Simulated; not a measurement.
# What HF and r²SCAN cost for B3SiHBr

B3SiHBr (SMILES [BH][B][Si][B]Br) has 6 atoms, and is taken here as neutral and with spin multiplicity 2. A run at the r²SCAN-D4/def2-SVP level (97 basis functions) took 7.2 s, on 2 threads of an Arm Neoverse V1. Every run below took under ten seconds.

Neighbour distances: B–Br 1.88 Å, B–Si 1.82 Å, B–B 1.47 Å, B–H 1.16 Å. Single points, run with an electronic-structure code. Settings: unrestricted. Each one ran with 2 threads of an Arm Neoverse V1.
- r²SCAN-D4 (def2-SVP, 97 functions; no search from other starts): 7.2 s; energy −2938.07240 hartree
- HF (STO-3G, 43 functions): 5.1 s; energy −2903.73212 hartree

No cost ratio is given, since the runs differ in settings. ⟨S²⟩ of the unrestricted determinant reaches 2.15, against 0.75 for a pure spin state.

The r²SCAN-D4/def2-SVP run was launched with `dft run input.yaml --threads 2 --pin off --max-ram 4350MiB --events-out events.jsonl --progress --plain --runs-dir runs`.

Each time is the wall time of a single run on a host shared with other jobs, which makes it rough. The times of the program are those of a development build of December 2026. Unless noted, its times include a search for a lower state from other starts. Results belong to these settings; their convergence is not shown here.
